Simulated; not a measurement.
# The cost of calculations on C4H8OSi

C4H8OSi has 14 atoms, and is taken here as neutral and with spin multiplicity 1. A run at the CCSD(T)/def2-SVP level (128 basis functions) finished in 26 s, on 2 threads of an Arm Neoverse V1.

Neighbour distances include: Si–O 1.76 Å, Si–C 1.85 to 2.18 Å, C–O 1.38 Å, C–C 1.35 to 1.53 Å. Single points, run with an electronic-structure code. Each run used 2 threads of an Arm Neoverse V1.
- MP2 (def2-TZVPP, 309 functions; 10 frozen orbitals): 12 s; energy −521.04052 hartree, correlation energy −1.01867 hartree
- CCSD(T) (def2-SVP, 128 functions; 10 frozen orbitals): 26 s; energy −520.56003 hartree, correlation energy −0.91180 hartree

No cost ratio is given, since the runs differ in settings.

Another geometry was used too. Neighbour distances include: Si–O 1.71 Å, Si–C 1.89 to 2.23 Å, C–O 1.38 Å, C–C 1.33 to 1.52 Å. Single point, run with an electronic-structure code. Settings: def2-SVP (128 functions); no search from other starts. r²SCAN-D4 took 2.8 s on 2 threads of an Arm Neoverse V1. Result: energy −521.51563 hartree.

The CCSD(T)/def2-SVP run was launched with `dft run input.yaml --threads 2 --pin off --max-ram 4350MiB --events-out events.jsonl --progress --plain --runs-dir runs`.

Times are wall-clock times, each measured once on a host shared with other jobs, which makes it rough. The program was a development build of December 2026, and later builds may differ in speed. Unless noted, its times include a search for a lower state from other starts. The results hold for the settings shown, and need not be converged.
